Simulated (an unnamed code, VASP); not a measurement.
The cost of calculations on HfSiO4

The system is a crystal of composition HfSiO4. A run at the r²SCAN level (12 atoms, 4×6×6 k mesh) took 69 s in the unnamed code, on 1 thread of an Intel Xeon Platinum 8488C (Sapphire Rapids).

Starting cell: 12 atoms, space group Pmn2_1, edges of 6.053, 4.939 and 4.788 Å, angles of 90°, 11.93 Å³ per atom. Relaxation of cell and atoms, computed with VASP 6.6.1. Settings: plane waves to 600 eV with PAW (Hf_pv, O, Si); a 4×6×6 k mesh; no spin polarisation; PBE. Result: relaxed volume 11.82 Å³/atom, gap 4.61 eV.

Another cell: 12 atoms, space group Pmn2_1, edges of 6.052, 4.941 and 4.790 Å, angles of 90°, 11.94 Å³ per atom. Single point with forces and stress, run with the unnamed code. Settings: plane waves to 500 eV with PAW; a 4×6×6 k mesh; no spin polarisation. r²SCAN took 69 s on 1 thread of an Intel Xeon Platinum 8488C (Sapphire Rapids). Result: gap 5.11 eV, pressure −5.8 GPa, largest force 0.349 eV/Å.

The r²SCAN run was launched with:
    dft run input.yaml --threads 1 --pin off --max-ram 2560MiB --backend cpu --events-out ev --progress --plain --runs-dir out

Each time is the wall time of a single run on a shared host, where other jobs can slow it. The times of the unnamed code are those of a development build of December 2026. Gaps are read on the k mesh, which can miss the band edges. Results belong to these settings; their convergence is not shown here.
